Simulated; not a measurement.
# What PBE and CCSD(T) cost for CH6O3Zr

CH6O3Zr has 11 atoms, and is taken here with a charge of +1 and with spin multiplicity 2. A run at the CCSD(T)/def2-TZVPP level (264 basis functions) needed 13 s, on one NVIDIA H100 GPU and 2 threads of an AMD EPYC 7R13 (Zen 3).

Neighbour distances: Zr–O 1.92 to 1.93 Å, Zr–C 2.23 Å, O–H 0.95 Å, C–H 1.10 Å. Single points, run with an electronic-structure code. Settings: core potential.

| Method | Basis | Energy (hartree) | Correlation energy (hartree) | Wall time | Hardware | Notes |
| --- | --- | --- | --- | --- | --- | --- |
| PBE-D4 | def2-TZVPP (264 functions) | −314.16667 | – | 15 s | 2 threads, AMD EPYC 7R13 (Zen 3) | unrestricted |
| r²SCAN-D4 | def2-TZVPP (264 functions) | −314.33504 | – | 22 s | 2 threads, AMD EPYC 7R13 (Zen 3) | unrestricted |
| B3LYP-D4 | def2-TZVPP (264 functions) | −314.47099 | – | 16 s | 2 threads, AMD EPYC 7R13 (Zen 3) | unrestricted |
| PBE0-D4 | def2-TZVPP (264 functions) | −314.13395 | – | 10 s | 2 threads, AMD EPYC 7R13 (Zen 3) | unrestricted |
| ωB97M-V | def2-TZVPP (264 functions) | −314.25192 | – | 29 s | 2 threads, AMD EPYC 7R13 (Zen 3) | unrestricted |
| B2PLYP | def2-TZVPP (264 functions) | −314.17140 | – | 27 s | 2 threads, AMD EPYC 7R13 (Zen 3) | 4 frozen orbitals; unrestricted |
| MP2 | def2-QZVPP (489 functions) | −313.87072 | −1.34281 | 4.5 s | 1 × NVIDIA H100 + 2 threads, AMD EPYC 7R13 (Zen 3) | 4 frozen orbitals; unrestricted |
| RPA@r²SCAN | def2-TZVPP (264 functions) | −314.27113 | −1.83121 | 2.2 min | 4 threads, Arm Neoverse V1 | 4 frozen orbitals; restricted open-shell |
| CCSD(T) | def2-TZVPP (264 functions) | −313.79969 | −1.28877 | 13 s | 1 × NVIDIA H100 + 2 threads, AMD EPYC 7R13 (Zen 3) | 4 frozen orbitals; unrestricted |

No ratio to PBE-D4/def2-TZVPP is drawn for the higher levels, because of different hardware or settings or searches for a lower state.

The CCSD(T)/def2-TZVPP run was launched with `dft run in.yaml --threads 2 --pin off --events-out ev --progress --plain --max-ram 22528MiB --backend cuda --devices 0, --max-vram 18GiB`.

Each time is the wall time of a single run on a shared host, where other jobs can slow it. Other jobs may have used the GPU too. The program was a development build of December 2026, and later builds may differ in speed. Unless noted, its times include a search for a lower state from other starts. The results hold for the settings shown, and need not be converged.
